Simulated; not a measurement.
# C3H5N: results and run times by method

C3H5N has 9 atoms, and is taken here as neutral and with spin multiplicity 1. A run at the CCSD(T)/def2-TZVPP level (194 basis functions) took 79 s, on 2 threads of an Arm Neoverse V1. Every run below took under five minutes.

Neighbour distances: C–N 1.27 to 1.44 Å, C–C 1.32 to 1.39 Å, C–H 1.08 Å, H–H 0.75 Å. No bond of normal length joins C3H3N and H2, which come within 2.94 Å. Single points, computed with an electronic-structure code. Settings: def2-TZVPP (194 functions). Each one ran with 2 threads of an Arm Neoverse V1.

| Method | Energy (hartree) | Correlation energy (hartree) | HOMO–LUMO gap (eV) | Wall time | Notes |
| --- | --- | --- | --- | --- | --- |
| PBE-D4 | −171.78103 | – | – | 1.9 s |  |
| r²SCAN-D4 | −171.89225 | – | – | 3.8 s |  |
| B3LYP-D4 | −172.01108 | – | – | 3.0 s |  |
| PBE0-D4 | −171.78828 | – | 5.57 | 3.0 s |  |
| ωB97M-V | −171.91848 | – | – | 9.0 s |  |
| CCSD(T) | −171.62747 | −0.74997 | – | 79 s | 4 frozen orbitals |

With matching settings and hardware, r²SCAN-D4 took about 2.0 times as long as PBE-D4, ωB97M-V about 4.7 times and CCSD(T) about 41 times.

The CCSD(T) run was launched with `dft run in.yaml --threads 2 --pin off --events-out ev --progress --plain --max-ram 4352MiB`.

Times are wall-clock times, each measured once on a host shared with other jobs, which makes it rough. The times of the program are those of a development build of December 2026. Unless noted, its times include a search for a lower state from other starts. The results hold for the settings shown, and need not be converged.
